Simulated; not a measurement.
# Timings for As6Se: PBE, MP2 and more

As6Se has 7 atoms, and is taken here as neutral and with spin multiplicity 1. A run at the MP2/def2-SVP level (224 basis functions) finished in 20 s, on 4 threads of an Arm Neoverse V1, building on an earlier run. Every run below took under a minute.

Neighbour distances: As–Se 2.41 Å, As–As 2.42 to 2.47 Å. Single points, computed with an electronic-structure code. Settings: no search from other starts; started from an earlier run. Each one ran with 4 threads of an Arm Neoverse V1.

| Method | Basis | Energy (hartree) | Correlation energy (hartree) | HOMO–LUMO gap (eV) | Dipole (D) | Wall time | Notes |
| --- | --- | --- | --- | --- | --- | --- | --- |
| BLYP-D4 | def2-TZVP (336 functions) | −15817.40221 | – | 2.30 | – | 11 s |  |
| PBE-D4 | def2-TZVP (336 functions) | −15814.70084 | – | 2.34 | 0.92 | 14 s | also forces |
| r²SCAN-D4 | def2-TZVP (336 functions) | −15816.96741 | – | 2.57 | – | 24 s |  |
| LC-ωPBE | def2-TZVP (336 functions) | −15814.79838 | – | 8.11 | – | 22 s |  |
| PBE0-D4 | def2-TZVP (336 functions) | −15815.13655 | – | 3.94 | – | 44 s |  |
| MP2 | def2-SVP (224 functions) | −15804.83767 | −1.62652 | – | – | 20 s | 63 frozen orbitals |

No ratio to PBE-D4/def2-TZVP is drawn for the higher levels, since the runs differ in settings.

The MP2/def2-SVP run was launched with `dft run in.yaml --threads 4 --pin off --events-out ev --progress --plain --max-ram 4787MiB`.

Each time is the wall time of a single run on a host shared with other jobs, which makes it rough. The times of the program are those of a development build of December 2026. The results hold for the settings shown, and need not be converged.
